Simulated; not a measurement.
# What PBE and r²SCAN cost for CuI2

The system is a crystal of composition CuI2. A relaxation of cell and atoms at the r²SCAN level (3 atoms, 4×4×4 k mesh) took 83 s, on 1 thread of a virtual AMD Turin (Zen 5). Every run below took under five minutes.

Starting cell: 3 atoms, space group Fm-3m, edges of 5.563 Å, angles of 60°, 40.57 Å³ per atom. Relaxations of cell and atoms, run with an electronic-structure code. Settings: a 4×4×4 k mesh.

| Method | Basis | Relaxed volume (Å³/atom) | Gap (eV) | Wall time | Hardware | Notes |
| --- | --- | --- | --- | --- | --- | --- |
| PBE | PAW, 420 eV | 30.35 | none | 8.5 s | 1 thread, Arm Neoverse V2 | no spin polarisation |
| r²SCAN | PAW, 500 eV | 30.76 | none | 83 s | 1 thread, virtual AMD Turin (Zen 5) | spin-polarised; also populations |

No ratio is drawn from the two times, since the runs differ in hardware and settings.

The r²SCAN run was launched with `dft run input.yaml --threads 1 --pin off --max-ram 3072MiB --backend cpu --events-out ev --progress --plain --runs-dir out`.

Each time is the wall time of a single run on a shared host, where other jobs can slow it. The program was a development build of December 2026, and later builds may differ in speed. Some runs may not have reached the lowest state. The results hold for the settings shown, and need not be converged.
